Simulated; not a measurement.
How long does CCSD(T) take for CH2AlO?

CH2AlO has 5 atoms, and is taken here as neutral and with spin multiplicity 2. A run at the CCSD(T)/def2-TZVPP level (132 basis functions) finished in 19 s, on 2 threads of an Arm Neoverse V2.

Neighbour distances: Al–O 1.60 Å, Al–C 1.90 Å, C–H 1.09 Å. Single points, run with an electronic-structure code. Settings: def2-TZVPP (132 functions); unrestricted. Each run used 2 threads of an Arm Neoverse V2.

Method     Energy (hartree)  Correlation energy (hartree)  Wall time  Notes
PBE-D4     −356.68746        –                             5.5 s
r²SCAN-D4  −356.86623        –                             4.4 s
B3LYP-D4   −356.97988        –                             2.2 s
PBE0-D4    −356.70313        –                             2.3 s
ωB97M-V    −356.89049        –                             7.0 s
CCSD(T)    −356.29680        −0.49275                      19 s       7 frozen orbitals

No ratio to PBE-D4 is drawn for the higher levels, because of different settings or searches for a lower state.

Another geometry was used too. Neighbour distances: Al–O 1.61 Å, Al–C 1.91 Å, C–H 1.10 Å. Single points, computed with an electronic-structure code. Settings: def2-TZVPP (132 functions); unrestricted. Each run used 1 thread of an Arm Neoverse V1.

Method  Energy (hartree)  Correlation energy (hartree)  Wall time  Notes
PBE     −356.68519        –                             12 s
HF      −355.80283        –                             12 s
MP2     −356.26502        −0.46218                      24 s       7 frozen orbitals

No ratio to PBE is drawn for MP2, because of searches for a lower state.

The CCSD(T) run was launched with:
    dft run in.yaml --threads 2 --pin off --events-out ev --progress --plain --max-ram 4352MiB

Times are wall-clock times, each measured once on a host shared with other jobs, which makes it rough. The program was a development build of December 2026, and later builds may differ in speed. Unless noted, its times include a search for a lower state from other starts. Results belong to these settings; their convergence is not shown here.
